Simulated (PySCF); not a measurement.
# The cost of calculations on C5H10N2

C5H10N2 (SMILES C=CC(C)=NNC) has 17 atoms, and is taken here as neutral and with spin multiplicity 1. A TDDFT calculation at the PBE0/def2-SVPD level (220 basis functions) took 24 s in PySCF, on 1 thread of an Arm Neoverse V2. Every run below took under a minute.

Neighbour distances include: N–N 1.36 Å, C–N 1.31 to 1.45 Å, C–C 1.35 to 1.53 Å, N–H 1.04 Å. TDDFT calculation with polarisability, computed with PySCF 2.14.0 (with in-house routines). Settings: def2-SVPD (220 functions); density fitting. PBE0 (5 singlets and 2 triplets) took 24 s on 1 thread of an Arm Neoverse V2. Result: lowest singlet excitation 4.02 eV, HOMO–LUMO gap 4.57 eV.

Another geometry was used too. Neighbour distances include: N–N 1.33 Å, C–N 1.28 to 1.44 Å, C–C 1.33 to 1.50 Å, N–H 1.02 Å. Single point, run with PySCF 2.14.0 (with in-house routines). Settings: ma-def2-SVP (176 functions); density fitting; continuum solvent, toluene. B3LYP-D3(BJ) took 21 s on 1 thread of an AMD EPYC 7571. Result: energy −305.80668 hartree, HOMO–LUMO gap 4.47 eV, dipole 2.04 D.

Each time is the wall time of a single run on a host shared with other jobs, which makes it rough. The results hold for the settings shown, and need not be converged.
